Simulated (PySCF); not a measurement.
# Timings for C5H5FS: BHandHLYP and PBE0

C5H5FS (SMILES C#CC=C(F)SC) has 12 atoms, and is taken here as neutral and with spin multiplicity 1. An NMR calculation at the PBE0/pcSseg-1 level (151 basis functions) took 13 s in PySCF, on 1 thread of an Arm Neoverse V2. Every run below took under a minute.

Neighbour distances: C–S 1.76 to 1.82 Å, C–F 1.34 Å, C–C 1.20 to 1.40 Å, C–H 1.05 to 1.09 Å. NMR calculation, computed with PySCF 2.14.0 (with in-house routines). Settings: pcSseg-1 (151 functions); density fitting. PBE0 took 13 s on 1 thread of an Arm Neoverse V2. Result: mean C shielding 95.1 ppm, mean H shielding 28.71 ppm, HOMO–LUMO gap 5.55 eV.

Another geometry was used too. Neighbour distances: C–S 1.74 to 1.81 Å, C–F 1.33 Å, C–C 1.20 to 1.41 Å, C–H 1.06 to 1.09 Å. NMR calculation, computed with PySCF 2.14.0 (with in-house routines). Settings: pcSseg-1 (151 functions); density fitting; continuum solvent, dichloromethane. BHandHLYP took 13 s on 1 thread of an Arm Neoverse V2. Result: mean C shielding 94.2 ppm, mean H shielding 28.58 ppm, HOMO–LUMO gap 7.48 eV.

Times are wall-clock times, each measured once on a host shared with other jobs, which makes it rough. The results hold for the settings shown, and need not be converged.
